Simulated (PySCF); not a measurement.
# What ωB97X and PBE0 cost for C6H14NO

C6H14NO (SMILES CC(C)CNC(C)[O-]) has 22 atoms, and is taken here with a charge of −1 and with spin multiplicity 1. An NMR calculation at the PBE0/pcSseg-1 level (206 basis functions) needed 26 s in PySCF, on 1 thread of an Arm Neoverse V2.

Neighbour distances include: C–O 1.31 Å, C–N 1.44 to 1.52 Å, C–C 1.52 to 1.54 Å, N–H 1.02 Å. NMR calculation, computed with PySCF 2.14.0 (with in-house routines). Settings: pcSseg-1 (206 functions); density fitting. PBE0 took 26 s on 1 thread of an Arm Neoverse V2. Result: mean C shielding 140.7 ppm, mean H shielding 29.88 ppm, HOMO–LUMO gap 4.52 eV.

The geometry is the same as above. Single point with fields on a grid, computed with PySCF 2.14.0 (with in-house routines). Settings: ma-def2-SVP (214 functions); density fitting. ωB97X-D3(BJ) took 22 s on 1 thread of an Arm Neoverse V2. Result: energy −366.96645 hartree, HOMO–LUMO gap 6.91 eV.

Each time is the wall time of a single run on a host shared with other jobs, which makes it rough. The results hold for the settings shown, and need not be converged.
